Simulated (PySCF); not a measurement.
The cost of calculations on C4H5N3Si

C4H5N3Si (SMILES C#Cc1n[nH]nc1[SiH3]) has 13 atoms, and is taken here as neutral and with spin multiplicity 1. An NMR calculation at the PBE0/pcSseg-1 level (168 basis functions) needed 21 s in PySCF, on 1 thread of an Intel Xeon Platinum 8559C (Emerald Rapids).

Neighbour distances include: Si–C 1.87 Å, N–N 1.31 Å, C–N 1.32 to 1.33 Å, C–C 1.20 to 1.42 Å. NMR calculations, run with PySCF 2.14.0 (with in-house routines). Settings: density fitting. Each run used 1 thread of an Intel Xeon Platinum 8559C (Emerald Rapids).

Method     Basis                     Mean C shielding (ppm)  Mean H shielding (ppm)  HOMO–LUMO gap (eV)  Wall time  Notes
CAM-B3LYP  6-31G (86 functions)      91.8                    27.83                   9.15                12 s
PBE0       pcSseg-1 (168 functions)  71.1                    26.11                   6.59                21 s       also field gradients
WP04       STO-3G (49 functions)     140.4                   28.60                   6.19                3.5 s      also field gradients

No ratio to CAM-B3LYP/6-31G is drawn for PBE0/pcSseg-1 or WP04/STO-3G, since the runs differ in settings.

Each time is the wall time of a single run on a host shared with other jobs, which makes it rough. The results hold for the settings shown, and need not be converged.
